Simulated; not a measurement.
# What PBE and r²SCAN cost for CuP

The system is a crystal of composition CuP. A run at the r²SCAN level (6 atoms, 12×12×6 k mesh) needed 1.7 min, on 1 thread of an Arm Neoverse V1.

Starting cell: 6 atoms, space group P3_112, edges of 4.511, 4.511 and 5.975 Å, angles of 90°, 90° and 120°, 17.55 Å³ per atom. Relaxation of cell and atoms, run with an electronic-structure code. Settings: plane waves to 420 eV with PAW; a 4×4×3 k mesh; no spin polarisation. PBE took 68 s on 1 thread of an Arm Neoverse V1. Result: relaxed volume 15.32 Å³/atom, no gap.

Another cell: 6 atoms, space group P3_112, edges of 4.020, 4.020 and 6.575 Å, angles of 90°, 90° and 120°, 15.33 Å³ per atom. Single point with forces and stress, run with an electronic-structure code. Settings: plane waves to 500 eV with PAW; a 12×12×6 k mesh; no spin polarisation. r²SCAN took 1.7 min on 1 thread of an Arm Neoverse V1. Result: no gap, pressure −2.7 GPa, largest force 0.068 eV/Å.

The r²SCAN run was launched with `dft run input.yaml --threads 1 --pin off --max-ram 2560MiB --backend cpu --events-out ev --progress --plain --runs-dir out`.

Times are wall-clock times, each measured once on a host shared with other jobs, which makes it rough. The program was a development build of December 2026, and later builds may differ in speed. The results hold for the settings shown, and need not be converged.
